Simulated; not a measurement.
# CH4SiSn at 2 levels of theory: results, times and hardware

CH4SiSn has 7 atoms, and is taken here as neutral and with spin multiplicity 1. A run at the r²SCAN-D4/def2-SVP level (78 basis functions) took 6.3 s, on 1 thread of an Intel Xeon at 2.5 GHz (Skylake/Cascade Lake). Every run below took under a minute.

Neighbour distances: Sn–Si 2.57 Å, Si–C 1.94 Å, C–H 1.09 Å. No bond of normal length joins CH3SiSn and H, which come within 2.17 Å. Single points, computed with an electronic-structure code. Each one ran with 1 thread of an Intel Xeon at 2.5 GHz (Skylake/Cascade Lake).
- r²SCAN-D4 (def2-SVP, 78 functions; no search from other starts; core potential): 6.3 s; energy −544.01981 hartree
- HF (STO-3G, 45 functions): 11 s; energy −6288.26624 hartree

No ratio is drawn from the two times, since the runs differ in settings.

The r²SCAN-D4/def2-SVP run was launched with `dft run input.yaml --threads 1 --pin off --max-ram 2610MiB --events-out events.jsonl --progress --plain --runs-dir runs`.

Times are wall-clock times, each measured once on a shared host, where other jobs can slow it. The times of the program are those of a development build of December 2026. Unless noted, its times include a search for a lower state from other starts. The results hold for the settings shown, and need not be converged.
